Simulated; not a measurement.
# What PBE and PBE0 cost for Zn6H8O10

Zn6H8O10 has 24 atoms, and is taken here with a charge of +1 and with spin multiplicity 2. A run at the PBE0-D4/def2-TZVP level (646 basis functions) needed 23 s, on one NVIDIA H100 GPU and 2 threads of an AMD EPYC 7R13 (Zen 3), building on an earlier run. Every run below took under a minute.

Neighbour distances: Zn–Zn 2.61 to 2.94 Å, Zn–O 1.87 to 2.34 Å, O–H 0.97 to 1.03 Å. Single points, computed with an electronic-structure code. Settings: def2-TZVP (646 functions); unrestricted; no search from other starts; density fitting; started from an earlier run. Each run used one NVIDIA H100 GPU and 2 threads of an AMD EPYC 7R13 (Zen 3).
- PBE-D4: 20 s; energy −11431.60420 hartree
- PBE0-D4: 23 s; energy −11431.70094 hartree

No cost ratio is given, because of a start from an earlier run. A busy host probably lengthened the runs of PBE-D4 and PBE0-D4.

The PBE0-D4 run was launched with `dft run in.yaml --threads 2 --pin off --events-out ev --progress --plain --max-ram 32768MiB --backend cuda --devices 0, --max-vram 18GiB`.

Times are wall-clock times, each measured once on a host shared with other jobs, which makes it rough. Other jobs may have used the GPU too. The program was a development build of December 2026, and later builds may differ in speed. The results hold for the settings shown, and need not be converged.
